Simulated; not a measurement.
# The cost of calculations on Pb3S7

Pb3S7 has 10 atoms, and is taken here as neutral and with spin multiplicity 1. A run at the PBE0-D4/def2-SVP level (204 basis functions) took 20 s, on 4 threads of an Arm Neoverse V1. Every run below took under a minute.

Neighbour distances: Pb–S 2.56 to 2.85 Å, S–S 2.00 to 2.13 Å. Single points, run with an electronic-structure code. Settings: def2-SVP (204 functions); no search from other starts; core potential. Each run used 4 threads of an Arm Neoverse V1.
- PBE-D4 (started from an earlier run): 7.0 s; energy −3364.31836 hartree
- PBE0-D4: 20 s; energy −3364.39823 hartree, HOMO–LUMO gap 0.85 eV

No cost ratio is given, since the runs differ in settings.

The PBE0-D4 run was launched with `dft run in.yaml --threads 4 --pin off --events-out ev --progress --plain --max-ram 6963MiB`.

Times are wall-clock times, each measured once on a shared host, where other jobs can slow it. The times of the program are those of a development build of December 2026. Results belong to these settings; their convergence is not shown here.
